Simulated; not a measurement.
# The cost of calculations on Bi5

Bi5 has 5 atoms, and is taken here with a charge of −1 and with spin multiplicity 1. A run at the CCSD(T)/def2-SVPD level (160 basis functions) finished in 2.4 min, on 4 threads of an Arm Neoverse V2, building on an earlier run. Every run below took under five minutes.

Neighbour distances: Bi–Bi 2.99 to 3.05 Å. Single points, computed with an electronic-structure code. Settings: no search from other starts; core potential; started from an earlier run. Each run used 4 threads of an Arm Neoverse V2.

| Method | Basis | Energy (hartree) | Correlation energy (hartree) | HOMO–LUMO gap (eV) | Wall time | Notes |
| --- | --- | --- | --- | --- | --- | --- |
| BLYP-D4 | def2-TZVPD (280 functions) | −1073.34621 | – | 0.46 | 7.0 s |  |
| PBE-D4 | def2-TZVPD (280 functions) | −1073.63562 | – | 0.50 | 7.0 s | also forces |
| r²SCAN-D4 | def2-TZVPD (280 functions) | −1073.96843 | – | 0.72 | 13 s |  |
| HF | def2-TZVPD (280 functions) | −1068.01029 | – | 5.21 | 9.0 s |  |
| PBE0-D4 | def2-TZVPD (280 functions) | −1073.49270 | – | 1.67 | 15 s |  |
| ωB97M-V | def2-TZVPD (280 functions) | −1073.10413 | – | 4.61 | 34 s |  |
| MP2 | def2-TZVPD (280 functions) | −1070.22980 | −2.21947 | – | 17 s | 20 frozen orbitals |
| CCSD(T) | def2-SVPD (160 functions) | −1068.63981 | −0.66001 | – | 2.4 min | 20 frozen orbitals |

No ratio to PBE-D4/def2-TZVPD is drawn for the higher levels, since the runs differ in settings. The highest filled level lies above zero in at least one run, where the extra charge is then held only by the finite basis.

The CCSD(T)/def2-SVPD run was launched with `dft run in.yaml --threads 4 --pin off --events-out ev --progress --plain --max-ram 4787MiB`.

Each time is the wall time of a single run on a host shared with other jobs, which makes it rough. The times of the program are those of a development build of December 2026. The results hold for the settings shown, and need not be converged.
